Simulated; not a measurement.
# Timings for N2HO: HF and r²SCAN

N2HO (SMILES [n-]1[nH]o1) has 4 atoms, and is taken here with a charge of −1 and with spin multiplicity 1. A run at the r²SCAN-D4/def2-SVPD level (71 basis functions) needed 0.78 s, on 2 threads of an Arm Neoverse V1. Every run below took under ten seconds.

Neighbour distances: N–O 1.42 to 1.48 Å, N–N 1.41 Å, N–H 1.07 Å. Single points, run with an electronic-structure code. Each run used 2 threads of an Arm Neoverse V1.

| Method | Basis | Energy (hartree) | Wall time | Notes |
| --- | --- | --- | --- | --- |
| r²SCAN-D4 | def2-SVPD (71 functions) | −184.90438 | 0.78 s | no search from other starts |
| HF | STO-3G (16 functions) | −181.59768 | 0.06 s |  |

No cost ratio is given, since the runs differ in settings.

The r²SCAN-D4/def2-SVPD run was launched with `dft run input.yaml --threads 2 --pin off --max-ram 4350MiB --events-out events.jsonl --progress --plain --runs-dir runs`.

Times are wall-clock times, each measured once on a host shared with other jobs, which makes it rough. The program was a development build of December 2026, and later builds may differ in speed. Unless noted, its times include a search for a lower state from other starts. Results belong to these settings; their convergence is not shown here.
